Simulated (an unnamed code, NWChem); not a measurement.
# What B3LYP cost for CH3BrOSi

CH3BrOSi (SMILES CO[Si]Br) has 7 atoms, and is taken here as neutral and with spin multiplicity 1. A run at the B3LYP/6-31G* level (90 basis functions) needed 30 s in NWChem, on 1 thread of an Intel Xeon Platinum 8488C (Sapphire Rapids).

Neighbour distances: Si–Br 2.30 Å, Si–O 1.62 Å, C–O 1.41 Å, C–H 1.09 Å. Single points with forces, run with NWChem 7.3.0. Hardware for each run: 1 thread of an Intel Xeon Platinum 8488C (Sapphire Rapids).
- HF (3-21G, 59 functions): 5.1 s; energy −2961.34853 hartree, HOMO–LUMO gap 10.56 eV, dipole 2.54 D
- B3LYP (6-31G*, 90 functions; Cartesian functions): 30 s; energy −2978.56395 hartree, HOMO–LUMO gap 4.98 eV, dipole 2.28 D

No ratio is drawn from the two times, since the runs differ in settings.

Neighbour distances at the start: Si–Br 2.17 Å, Si–O 1.67 Å, C–O 1.35 Å, C–H 1.10 to 1.14 Å. Geometry optimisation, run with the unnamed code. Settings: def2-SVP (93 functions), PBE. Result: energy −2977.67511 hartree, dipole 1.87 D.

The B3LYP/6-31G* run was launched with `python run.py`.

Each time is the wall time of a single run on a host shared with other jobs, which makes it rough. The unnamed code was a development build of December 2026. The results hold for the settings shown, and need not be converged.
